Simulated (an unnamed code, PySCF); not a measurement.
# How long does CCSD(T) take for C7H6Cl?

C7H6Cl (SMILES Cl[CH+]c1ccccc1) has 14 atoms, and is taken here with a charge of +1 and with spin multiplicity 1. A run at the CCSD(T)/def2-SVP level (146 basis functions) took 32 s in the unnamed code, on 4 threads of an Arm Neoverse V1.

Neighbour distances: C–Cl 1.67 Å, C–C 1.38 to 1.44 Å, C–H 1.09 to 1.10 Å. Single points, run with the unnamed code. Each one ran with 4 threads of an Arm Neoverse V1.

| Method | Basis | Energy (hartree) | Correlation energy (hartree) | Wall time | Notes |
| --- | --- | --- | --- | --- | --- |
| MP2 | def2-TZVPP (343 functions) | −729.16214 | −1.25920 | 11 s | 12 frozen orbitals |
| CCSD(T) | def2-SVP (146 functions) | −728.57378 | −1.12383 | 32 s | 12 frozen orbitals |

No ratio is drawn from the two times, since the runs differ in settings.

Another geometry was used too. Neighbour distances: C–Cl 1.65 Å, C–C 1.37 to 1.43 Å, C–H 1.08 to 1.09 Å. TDDFT calculation with polarisability and fields on a grid, run with PySCF 2.14.0 (with in-house routines). Settings: def2-SVPD (215 functions); density fitting; PBE0 (6 singlets and 2 triplets). Result: lowest singlet excitation 3.02 eV, HOMO–LUMO gap 3.93 eV.

Another geometry was used too. Neighbour distances: C–Cl 1.64 Å, C–C 1.37 to 1.43 Å, C–H 1.08 to 1.09 Å. Single point, computed with the unnamed code. Settings: def2-SVP (146 functions); no search from other starts. r²SCAN-D4 took 2.4 s on 4 threads of an Arm Neoverse V1. Result: energy −729.72935 hartree.

The CCSD(T)/def2-SVP run was launched with `dft run input.yaml --threads 4 --pin off --max-ram 7830MiB --events-out events.jsonl --progress --plain --runs-dir runs`.

Each time is the wall time of a single run on a host shared with other jobs, which makes it rough. The unnamed code was a development build of December 2026, and later builds may differ in speed. Unless noted, its times include a search for a lower state from other starts. The results hold for the settings shown, and need not be converged.
